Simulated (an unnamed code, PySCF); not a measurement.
How long does MP2 take for AlSiN2H7O?

AlSiN2H7O (SMILES [NH2][Al]([NH2])[O][SiH3]) has 12 atoms, and is taken here as neutral and with spin multiplicity 1. A run at the MP2/6-311+G** level (168 basis functions) needed 4.0 min in PySCF, on 1 thread of an Intel Xeon at 2.5 GHz (Skylake/Cascade Lake).

Neighbour distances include: Si–O 1.62 Å, Al–O 1.68 Å, Al–N 1.76 Å, Si–H 1.49 Å. Single points, run with PySCF 2.14.0. Hardware for each run: 1 thread of an Intel Xeon at 2.5 GHz (Skylake/Cascade Lake).

Method   Basis                      Energy (hartree)  Correlation energy (hartree)  HOMO–LUMO gap (eV)  Dipole (D)  Wall time  Notes
PBE      STO-3G (40 functions)      −711.62950        –                             6.26                1.47        36 s       also forces
HF       def2-SVP (113 functions)   −718.56075        –                             13.45               1.76        27 s       also forces
B3LYP    6-31G* (97 functions)      −721.02358        –                             6.31                1.84        1.7 min    Cartesian functions; also forces
PBE0     def2-SVP (113 functions)   −720.26489        –                             6.98                1.94        1.7 min    also forces
MP2      6-311+G** (168 functions)  −719.67977        −0.73189                      –                   –           4.0 min    13 frozen orbitals; also forces
CCSD(T)  3-21G (67 functions)       −715.44622        −0.45420                      –                   –           14 s       13 frozen orbitals

With matching settings and hardware, PBE0/def2-SVP took about 3.9 times as long as HF/def2-SVP. No ratio to HF/def2-SVP is drawn for B3LYP/6-31G*, MP2/6-311+G** or CCSD(T)/3-21G, since the runs differ in settings.

Neighbour distances at the start include: Si–O 1.68 Å, Al–O 1.78 Å, Al–N 1.92 Å, Si–H 1.46 Å. Geometry optimisations, run with the unnamed code.

Method     Basis                     Energy (hartree)  Dipole (D)  Hardware
PBE-D4     6-31G (67 functions)      −720.37058        1.32        1 thread, Intel Xeon Platinum 8259CL (Cascade Lake)
r²SCAN-D4  6-31G (67 functions)      −720.72570        1.25        1 thread, Arm Neoverse V1
PBE0       def2-SVP (113 functions)  −720.26570        1.95        2 threads, Arm Neoverse V1

No ratio to PBE-D4/6-31G is drawn for r²SCAN-D4/6-31G or PBE0/def2-SVP, since the runs differ in hardware or settings.

The MP2/6-311+G** run was launched with:
    OMP_NUM_THREADS=1 python input.py

Times are wall-clock times, each measured once on a shared host, where other jobs can slow it. The unnamed code was a development build of December 2026. The results hold for the settings shown, and need not be converged.
